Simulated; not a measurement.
NaSe at 13 levels of theory: results, times and hardware

NaSe has 2 atoms, and is taken here with a charge of +1 and with spin multiplicity 3, which need not be its ground state. A run at the full CI/cc-pVDZ level (45 basis functions) finished in 16 s, on 1 thread of an Arm Neoverse V1. Every run below took under five minutes.

Neighbour distances: Na–Se 2.95 Å. Single points, run with an electronic-structure code.

Method               Basis                      Energy (hartree)  Correlation energy (hartree)  Wall time  Hardware                   Notes
PBE                  cc-pVTZ (77 functions)     −2563.16227       –                             17 s       1 thread, AMD EPYC         unrestricted
r²SCAN               cc-pVTZ (77 functions)     −2563.60235       –                             35 s       1 thread, AMD EPYC         unrestricted
HF                   cc-pVTZ (77 functions)     −2561.56792       –                             9.0 s      1 thread, AMD EPYC         unrestricted
B3LYP                cc-pVTZ (77 functions)     −2563.69089       –                             11 s       1 thread, AMD EPYC         unrestricted
PBE0                 cc-pVTZ (77 functions)     −2563.25897       –                             9.5 s      1 thread, AMD EPYC         unrestricted
ωB97M-V              cc-pVTZ (77 functions)     −2563.49944       –                             39 s       1 thread, AMD EPYC         unrestricted
B2PLYP               cc-pVTZ (77 functions)     −2563.11673       –                             16 s       1 thread, AMD EPYC         19 frozen orbitals; unrestricted
MP2                  def2-mTZVP (50 functions)  −2561.83165       −0.32004                      1.6 s      1 thread, Arm Neoverse V1  no frozen orbitals; unrestricted
RPA@PBE              cc-pVTZ (77 functions)     −2561.75096       −0.20072                      22 s       1 thread, AMD EPYC         19 frozen orbitals; unrestricted
FIC-NEVPT4(SD)(4,5)  def2-SVP (47 functions)    −2561.25431       –                             16 s       1 thread, AMD EPYC         frozen core; restricted open-shell
CCSD(T)              cc-pVTZ (77 functions)     −2561.69042       −0.12251                      25 s       1 thread, AMD EPYC         19 frozen orbitals; unrestricted
CCSDT(Q)             cc-pVTZ (77 functions)     −2561.69115       −0.12324                      87 s       1 thread, AMD EPYC         19 frozen orbitals; unrestricted
full CI              cc-pVDZ (45 functions)     −2561.57771       –                             16 s       1 thread, Arm Neoverse V1  19 frozen orbitals; restricted open-shell

No ratio to PBE/cc-pVTZ is drawn for the higher levels, because of different hardware or settings or searches for a lower state. CCSDT(Q)/cc-pVTZ lies 0.73 millihartree below CCSD(T)/cc-pVTZ. A busy host probably lengthened the run of HF/cc-pVTZ.

The full CI/cc-pVDZ run was launched with:
    dft run in.yaml --threads 1 --pin off --events-out ev --progress --plain --max-ram 2393MiB

Times are wall-clock times, each measured once on a host shared with other jobs, which makes it rough. The times of the program are those of a development build of December 2026. Unless noted, its times include a search for a lower state from other starts. The results hold for the settings shown, and need not be converged.
